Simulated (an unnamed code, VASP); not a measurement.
# How long does G₀W₀@PBE take for TiO2?

The system is a crystal of composition TiO2. A run at the G₀W₀@PBE level (3 atoms, 6×6×6 k mesh) finished in 62 s in the unnamed code, on one NVIDIA H100 GPU and 2 threads of an AMD EPYC 7R13 (Zen 3).

Cell: 3 atoms, space group Fm-3m, edges of 3.390 Å, angles of 60°, 9.18 Å³ per atom. Single points, run with the unnamed code. Settings: no spin polarisation.

| Method | Basis | k mesh | Gap (eV) | Pressure (GPa) | Correlation energy (eV/atom) | Wall time | Hardware | Notes |
| --- | --- | --- | --- | --- | --- | --- | --- | --- |
| PBE | PAW, 420 eV | 10×10×10 | 1.14 | 5.9 | – | 1.3 s | 2 threads, AMD EPYC 7R13 (Zen 3) | also forces, stress and bands on a path |
| r²SCAN | PAW, 500 eV | 6×6×6 | 1.51 | 0.0 | – | 1.4 s | 4 threads, Arm Neoverse N1 | also forces and stress |
| HSE06 | PAW, 420 eV | 6×6×6 | 2.63 | −3.9 | – | 38 s | 1 × NVIDIA H100 + 2 threads, AMD EPYC 7R13 (Zen 3) | also forces, stress and bands on a path |
| PBE0 | PAW, 420 eV | 6×6×6 | 3.35 | −4.0 | – | 17 s | 1 × NVIDIA H100 + 2 threads, AMD EPYC 7R13 (Zen 3) | also forces, stress, bands on a path and fields on a grid |
| RPA@PBE | norm-conserving potentials, 1240 eV | 6×6×6 | – | – | −16.366 | 20 min | 1 × NVIDIA H100 + 2 threads, AMD EPYC 7R13 (Zen 3) | response to 480 eV, extrapolated |
| G₀W₀@HSE06 | PAW, 420 eV | 6×6×6 | 2.57 | – | – | 69 s | 1 × NVIDIA H100 + 2 threads, AMD EPYC 7R13 (Zen 3) | 151 empty bands; screening to 180 eV; contour deformation |
| G₀W₀@PBE | PAW, 420 eV | 6×6×6 | 2.39 | – | – | 62 s | 1 × NVIDIA H100 + 2 threads, AMD EPYC 7R13 (Zen 3) | 292 empty bands; screening to 260 eV; contour deformation |
| G₀W₀@PBE0 | PAW, 420 eV | 6×6×6 | 2.82 | – | – | 30 s | 1 × NVIDIA H100 + 2 threads, AMD EPYC 7R13 (Zen 3) | 151 empty bands; screening to 180 eV; contour deformation |

No ratio to PBE is drawn for the higher levels, since the runs differ in hardware and settings. The 2.57 eV of G₀W₀@HSE06 is a quasiparticle gap; its starting point has 2.63 eV.

The cell is the same as above. Single points, run with VASP 6.6.1. Settings: no spin polarisation.

| Method | Basis | k mesh | Gap (eV) | Pressure (GPa) | Hardware | Notes |
| --- | --- | --- | --- | --- | --- | --- |
| PBE | PAW (O, Ti_sv), 520 eV | 6×6×6 | 1.13 | 6.8 | 1 MPI rank, AMD EPYC 7R13 (Zen 3) |  |
| r²SCAN | PAW (O, Ti_sv), 520 eV | 6×6×6 shifted | 1.92 | 1.6 | 1 MPI rank, AMD EPYC 7R43 (Zen 3) | symmetry off |
| r²SCANh | PAW (O, Ti_sv), 520 eV | 6×6×6 | 2.37 | −1.3 | 1 MPI rank, AMD EPYC 7R13 (Zen 3) |  |
| G₀W₀@PBE | PAW (O_GW, Ti_sv_GW), 500 eV | 6×6×6 | 2.24 | – | 1 MPI rank, Intel Xeon Platinum 8259CL (Cascade Lake) | 94 bands; screening to 120 eV; PRECFOCK = Fast |

From PBE to r²SCANh the gap goes from 1.13 to 2.37 eV. The 2.24 eV of G₀W₀@PBE is a quasiparticle gap; its starting point has 1.14 eV.

The starting cell is the same as above. Relaxation of cell and atoms, computed with VASP 6.6.1. Settings: plane waves to 600 eV with PAW (O, Ti_sv); a 10×10×10 k mesh; no spin polarisation; r²SCAN with 1 MPI rank on an Intel Xeon Platinum 8488C (Sapphire Rapids). Result: relaxed volume 9.22 Å³/atom, gap 1.54 eV.

The starting cell is the same as at the start above. Relaxation of cell and atoms, run with the unnamed code. Further output: fields on a grid. Settings: plane waves to 420 eV with PAW; a 6×6×6 k mesh; no spin polarisation. HSE06 took 72 s on 2 threads of an Arm Neoverse V1. Result: relaxed volume 9.05 Å³/atom, gap 2.65 eV.

The HSE06 (relaxation) run was launched with `dft run input.yaml --threads 2 --pin off --max-ram 2211MiB --backend cpu --events-out ev --progress --plain --runs-dir out`.

Each time is the wall time of a single run on a shared host, where other jobs can slow it. Other jobs may have used the GPU too. The unnamed code was a development build of December 2026, and later builds may differ in speed. Gaps are read on the k mesh, which can miss the band edges. Results belong to these settings; their convergence is not shown here.
